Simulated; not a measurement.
What PBE and CCSD(T) cost for C2H9AlSi

C2H9AlSi (SMILES [CH3][AlH][SiH2]C) has 13 atoms, and is taken here as neutral and with spin multiplicity 1. A run at the CCSD(T)/def2-TZVPP level (272 basis functions) finished in 2.0 min, on 4 threads of an Arm Neoverse V1. Every run below took under five minutes.

Neighbour distances include: Al–Si 2.46 Å, Si–C 1.89 Å, Al–C 1.96 Å, Si–H 1.50 Å. Single points, run with an electronic-structure code. Each one ran with 4 threads of an Arm Neoverse V1.

Method     Basis                       Energy (hartree)  Correlation energy (hartree)  HOMO–LUMO gap (eV)  Dipole (D)  Wall time  Notes
PBE-D4     def2-TZVPP (272 functions)  −613.18760        –                             3.61                1.36        2.5 s      also forces
r²SCAN-D4  def2-TZVPP (272 functions)  −613.48736        –                             4.08                1.37        5.0 s      also forces
B3LYP-D4   def2-TZVPP (272 functions)  −613.66470        –                             5.06                1.27        5.5 s      also forces
PBE0-D4    def2-TZVPP (272 functions)  −613.26009        –                             5.43                –           3.2 s
ωB97X-V    def2-TZVPP (272 functions)  −613.48620        –                             9.57                –           8.5 s
B2PLYP     def2-TZVPP (272 functions)  −613.27022        –                             –                   –           5.5 s      12 frozen orbitals
MP2        def2-QZVPP (524 functions)  −612.49841        −0.60505                      –                   –           32 s       12 frozen orbitals
CCSD(T)    def2-TZVPP (272 functions)  −612.52671        −0.65322                      –                   –           2.0 min    12 frozen orbitals

With matching settings and hardware, r²SCAN-D4/def2-TZVPP took about 2.0 times as long as PBE-D4/def2-TZVPP, and B3LYP-D4/def2-TZVPP about 2.2 times. No ratio to PBE-D4/def2-TZVPP is drawn for the other higher levels, since the runs differ in settings.

The CCSD(T)/def2-TZVPP run was launched with:
    dft run in.yaml --threads 4 --pin off --events-out ev --progress --plain --max-ram 10444MiB

Times are wall-clock times, each measured once on a host shared with other jobs, which makes it rough. The times of the program are those of a development build of December 2026. Unless noted, its times include a search for a lower state from other starts. Results belong to these settings; their convergence is not shown here.
